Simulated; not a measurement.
# What PBE and RPA@PBE cost for Ti2F2

Ti2F2 has 4 atoms, and is taken here as neutral and with spin multiplicity 5, which need not be its ground state. A run at the RPA@PBE/def2-TZVP level (152 basis functions) took 6.0 s, on 4 threads of an Arm Neoverse V1, building on an earlier run. Every run below took under five minutes.

Neighbour distances: Ti–Ti 2.32 Å, Ti–F 1.92 to 2.09 Å. Single points, run with an electronic-structure code. Settings: unrestricted; no search from other starts. Each one ran with 4 threads of an Arm Neoverse V1.

| Method | Basis | Energy (hartree) | Correlation energy (hartree) | Wall time | Notes |
| --- | --- | --- | --- | --- | --- |
| PBE-D4 | def2-TZVP (152 functions) | −1898.10905 | – | 3.9 s | started from an earlier run |
| revPBE-D4 | def2-TZVP (152 functions) | −1898.47464 | – | 3.6 s | started from an earlier run |
| B97M-V | def2-TZVP (152 functions) | −1898.22487 | – | 19 s | started from an earlier run |
| r²SCAN-D4 | def2-TZVP (152 functions) | −1898.58870 | – | 22 s | started from an earlier run |
| HF | STO-3G (46 functions) | −1875.57027 | – | 0.65 s |  |
| PBE0-D4 | def2-TZVP (152 functions) | −1898.12203 | – | 13 s | started from an earlier run |
| ωB97M-V | def2-TZVP (152 functions) | −1898.54285 | – | 64 s | started from an earlier run |
| ωB97X-V | def2-TZVP (152 functions) | −1898.37714 | – | 51 s | started from an earlier run |
| MP2 | def2-TZVP (152 functions) | −1896.92637 | −1.02500 | 13 s | 12 frozen orbitals; started from an earlier run |
| RPA@PBE | def2-TZVP (152 functions) | −1897.49180 | −1.86670 | 6.0 s | 12 frozen orbitals; started from an earlier run |

No ratio to PBE-D4/def2-TZVP is drawn for the higher levels, because of a start from an earlier run. ⟨S²⟩ of the unrestricted determinant reaches 6.83, against 6.00 for a pure spin state.

The RPA@PBE/def2-TZVP run was launched with `dft run in.yaml --threads 4 --pin off --events-out ev --progress --plain --max-ram 3916MiB`.

Times are wall-clock times, each measured once on a host shared with other jobs, which makes it rough. The times of the program are those of a development build of December 2026. The results hold for the settings shown, and need not be converged.
